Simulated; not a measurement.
How long does r²SCAN take for Al2Cl2F4?

Al2Cl2F4 (SMILES [F][Al-](=[Cl+])[Cl+][Al-]([F])([F])[F]) has 8 atoms, and is taken here as neutral and with spin multiplicity 1. A run at the r²SCAN-D4/def2-SVP level (128 basis functions) finished in 3.3 s, on 2 threads of an Arm Neoverse V1. Every run below took under ten seconds.

Neighbour distances: Al–Cl 2.00 to 2.21 Å, Al–F 1.64 to 1.65 Å. Single points, computed with an electronic-structure code. Hardware for each run: 2 threads of an Arm Neoverse V1.

Method     Basis                     Energy (hartree)  HOMO–LUMO gap (eV)  Wall time  Notes
r²SCAN-D4  def2-SVP (128 functions)  −1804.03226       6.10                3.3 s      no search from other starts
HF         STO-3G (56 functions)     −1779.68844       –                   0.36 s

No ratio is drawn from the two times, since the runs differ in settings.

The r²SCAN-D4/def2-SVP run was launched with:
    dft run input.yaml --threads 2 --pin off --max-ram 6090MiB --events-out events.jsonl --progress --plain --runs-dir runs

Times are wall-clock times, each measured once on a host shared with other jobs, which makes it rough. The program was a development build of December 2026, and later builds may differ in speed. Unless noted, its times include a search for a lower state from other starts. The results hold for the settings shown, and need not be converged.
